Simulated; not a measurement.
# The cost of calculations on Sr5S5

Sr5S5 has 10 atoms, and is taken here as neutral and with spin multiplicity 3, which need not be its ground state. A run at the PBE0-D4/def2-TZVPD level (395 basis functions) took 4.2 min, on 4 threads of an Intel Xeon at 2.5 GHz. Every run below took under five minutes.

Neighbour distances: Sr–Sr 3.43 to 4.15 Å, Sr–S 2.71 to 3.07 Å. Single points, computed with an electronic-structure code. Settings: def2-TZVPD (395 functions); unrestricted; no search from other starts; core potential. Each run used 4 threads of an Intel Xeon at 2.5 GHz.

| Method | Energy (hartree) | Wall time | Notes |
| --- | --- | --- | --- |
| PBE-D4 | −2144.35333 | 2.5 min | started from an earlier run |
| PBE0-D4 | −2144.47395 | 4.2 min |  |

No ratio is drawn from the two times, since the runs differ in settings.

The PBE0-D4 run was launched with `dft run in.yaml --threads 4 --pin off --events-out ev --progress --plain --max-ram 6963MiB`.

Times are wall-clock times, each measured once on a host shared with other jobs, which makes it rough. The times of the program are those of a development build of December 2026. The results hold for the settings shown, and need not be converged.
